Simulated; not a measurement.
# Al6H12O15 at 3 levels of theory: results, times and hardware

Al6H12O15 has 33 atoms, and is taken here as neutral and with spin multiplicity 3, which need not be its ground state. A run at the ωB97M-V/cc-pVTZ-DK level (822 basis functions) finished in 73 s, on one NVIDIA H100 GPU and 2 threads of an AMD EPYC 7R13 (Zen 3). Every run below took under five minutes.

Neighbour distances: Al–Al 2.69 to 2.85 Å, Al–O 1.71 to 1.99 Å, O–H 0.97 to 1.02 Å. Single points, computed with an electronic-structure code. Settings: unrestricted; density fitting. Each one ran with one NVIDIA H100 GPU and 2 threads of an AMD EPYC 7R13 (Zen 3).

| Method | Basis | Energy (hartree) | Dipole (D) | Wall time | Notes |
| --- | --- | --- | --- | --- | --- |
| PBE-D4 | def2-TZVP (759 functions) | −2589.91838 | – | 19 s | no search from other starts; started from an earlier run |
| PBE0-D4 | def2-TZVP (759 functions) | −2590.01097 | – | 20 s | no search from other starts |
| ωB97M-V | cc-pVTZ-DK (822 functions) | −2594.82361 | 3.98 | 73 s | also forces |

No ratio to PBE-D4/def2-TZVP is drawn for PBE0-D4/def2-TZVP or ωB97M-V/cc-pVTZ-DK, since the runs differ in settings.

The ωB97M-V/cc-pVTZ-DK run was launched with `dft run in.yaml --threads 2 --pin off --events-out ev --progress --plain --max-ram 32768MiB --backend cuda --devices 0, --max-vram 18GiB`.

Each time is the wall time of a single run on a shared host, where other jobs can slow it. Other jobs may have used the GPU too. The times of the program are those of a development build of December 2026. Unless noted, its times include a search for a lower state from other starts. Results belong to these settings; their convergence is not shown here.
